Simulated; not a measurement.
# Timings for C3H4CaLi: HF and r²SCAN

C3H4CaLi (SMILES [CH2][C]1[C]2[LiH][CaH]12) has 9 atoms, and is taken here as neutral and with spin multiplicity 2. A run at the r²SCAN-D4/def2-SVP level (95 basis functions) took 4.5 s, on 2 threads of an Arm Neoverse V1. Every run below took under ten seconds.

Neighbour distances include: Ca–C 2.31 to 2.59 Å, Li–Ca 2.91 Å, C–C 1.25 to 1.36 Å, Li–C 2.22 Å. Single points, computed with an electronic-structure code. Settings: unrestricted. Each run used 2 threads of an Arm Neoverse V1.

| Method | Basis | Energy (hartree) | Wall time | Notes |
| --- | --- | --- | --- | --- |
| r²SCAN-D4 | def2-SVP (95 functions) | −801.40447 | 4.5 s | no search from other starts |
| HF | STO-3G (37 functions) | −791.65492 | 0.46 s |  |

No ratio is drawn from the two times, since the runs differ in settings. ⟨S²⟩ of the unrestricted determinant reaches 1.03, against 0.75 for a pure spin state.

The r²SCAN-D4/def2-SVP run was launched with `dft run input.yaml --threads 2 --pin off --max-ram 4350MiB --events-out events.jsonl --progress --plain --runs-dir runs`.

Each time is the wall time of a single run on a host shared with other jobs, which makes it rough. The program was a development build of December 2026, and later builds may differ in speed. Unless noted, its times include a search for a lower state from other starts. Results belong to these settings; their convergence is not shown here.
